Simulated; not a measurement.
# C2H7BGeO: results and run times by method

C2H7BGeO (SMILES C[B]1O[CH2][GeH2]1) has 12 atoms, and is taken here as neutral and with spin multiplicity 1. A run at the CCSD(T)/def2-TZVPP level (270 basis functions) took 3.7 min, on 4 threads of an AMD EPYC 7B13 (Zen 3). Every run below took under five minutes.

Neighbour distances include: Ge–C 2.00 Å, B–Ge 2.09 Å, C–O 1.45 Å, B–O 1.36 Å. Single points, run with an electronic-structure code. Each one ran with 4 threads of an AMD EPYC 7B13 (Zen 3).

| Method | Basis | Energy (hartree) | Correlation energy (hartree) | HOMO–LUMO gap (eV) | Dipole (D) | Wall time | Notes |
| --- | --- | --- | --- | --- | --- | --- | --- |
| PBE-D4 | def2-TZVPP (270 functions) | −2257.04122 | – | 4.63 | 0.22 | 2.4 s | also forces |
| r²SCAN-D4 | def2-TZVPP (270 functions) | −2257.47193 | – | 5.13 | 0.27 | 4.4 s | also forces |
| B3LYP-D4 | def2-TZVPP (270 functions) | −2257.65347 | – | 6.35 | 0.41 | 4.7 s | also forces |
| PBE0-D4 | def2-TZVPP (270 functions) | −2257.11375 | – | 6.73 | – | 2.9 s |  |
| ωB97X-V | def2-TZVPP (270 functions) | −2257.34063 | – | 11.20 | – | 7.0 s |  |
| B2PLYP | def2-TZVPP (270 functions) | −2257.06178 | – | – | – | 6.0 s | 13 frozen orbitals |
| MP2 | def2-QZVPP (527 functions) | −2256.09698 | −1.24569 | – | – | 25 s | 13 frozen orbitals |
| CCSD(T) | def2-TZVPP (270 functions) | −2255.81260 | −1.01132 | – | – | 3.7 min | 13 frozen orbitals |

At the same numerical settings on the same kind of machine, r²SCAN-D4/def2-TZVPP took about 1.8 times as long as PBE-D4/def2-TZVPP, and B3LYP-D4/def2-TZVPP about 2.0 times. No ratio to PBE-D4/def2-TZVPP is drawn for the other higher levels, since the runs differ in settings.

The CCSD(T)/def2-TZVPP run was launched with `dft run in.yaml --threads 4 --pin off --events-out ev --progress --plain --max-ram 10444MiB`.

Times are wall-clock times, each measured once on a host shared with other jobs, which makes it rough. The times of the program are those of a development build of December 2026. Unless noted, its times include a search for a lower state from other starts. Results belong to these settings; their convergence is not shown here.
